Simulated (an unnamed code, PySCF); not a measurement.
# C6H7OP at 3 levels of theory: results, times and hardware

C6H7OP (SMILES C#CP1(=O)C=CCC1) has 15 atoms, and is taken here as neutral and with spin multiplicity 1.

Neighbour distances: P–O 1.46 Å, C–P 1.78 to 1.84 Å, C–C 1.20 to 1.53 Å, C–H 1.05 to 1.09 Å. Single points, run with the unnamed code. Each one ran with 4 threads of an Arm Neoverse V1.

| Method | Basis | Energy (hartree) | Wall time | Notes |
| --- | --- | --- | --- | --- |
| r²SCAN-D4 | def2-SVP (151 functions) | −648.81528 | 2.2 s | no search from other starts |
| HF | STO-3G (51 functions) | −639.05209 | 0.24 s |  |

No ratio is drawn from the two times, since the runs differ in settings.

Neighbour distances: P–O 1.46 Å, C–P 1.78 to 1.84 Å, C–C 1.20 to 1.53 Å, C–H 1.05 to 1.09 Å. NMR calculation with field gradients and fields on a grid, run with PySCF 2.14.0 (with in-house routines). Settings: pcSseg-1 (178 functions); density fitting; PBE0. Result: mean C shielding 96.3 ppm, mean H shielding 28.14 ppm, HOMO–LUMO gap 6.76 eV.

The r²SCAN-D4/def2-SVP run was launched with `dft run input.yaml --threads 4 --pin off --max-ram 7830MiB --events-out events.jsonl --progress --plain --runs-dir runs`.

Times are wall-clock times, each measured once on a host shared with other jobs, which makes it rough. The unnamed code was a development build of December 2026, and later builds may differ in speed. Unless noted, its times include a search for a lower state from other starts. Results belong to these settings; their convergence is not shown here.
